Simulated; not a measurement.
# What PBE and r²SCAN cost for TaRh3

The system is a crystal of composition TaRh3. A run at the r²SCAN level (4 atoms, 16×16×16 k mesh) took 1.9 min, on 1 thread of an Arm Neoverse V1.

Starting cell: 4 atoms, space group I4/mmm, edges of 4.760 Å, angles of 131.4°, 131.4° and 71.1°, 14.84 Å³ per atom. Relaxation of cell and atoms, computed with an electronic-structure code. Settings: plane waves to 420 eV with PAW; a 16×16×16 k mesh; no spin polarisation. PBE took 2.8 min on 1 thread of an Arm Neoverse V1. Result: relaxed volume 14.85 Å³/atom, no gap.

Another cell: 4 atoms, space group I4/mmm, edges of 4.764 Å, angles of 131.5°, 131.5° and 71°, 14.85 Å³ per atom. Single point with forces and stress, computed with an electronic-structure code. Settings: plane waves to 500 eV with PAW; a 16×16×16 k mesh; no spin polarisation. r²SCAN took 1.9 min on 1 thread of an Arm Neoverse V1. Result: no gap, pressure −5.8 GPa.

The r²SCAN run was launched with `dft run input.yaml --threads 1 --pin off --max-ram 2560MiB --backend cpu --events-out ev --progress --plain --runs-dir out`.

Each time is the wall time of a single run on a host shared with other jobs, which makes it rough. The times of the program are those of a development build of December 2026. Results belong to these settings; their convergence is not shown here.
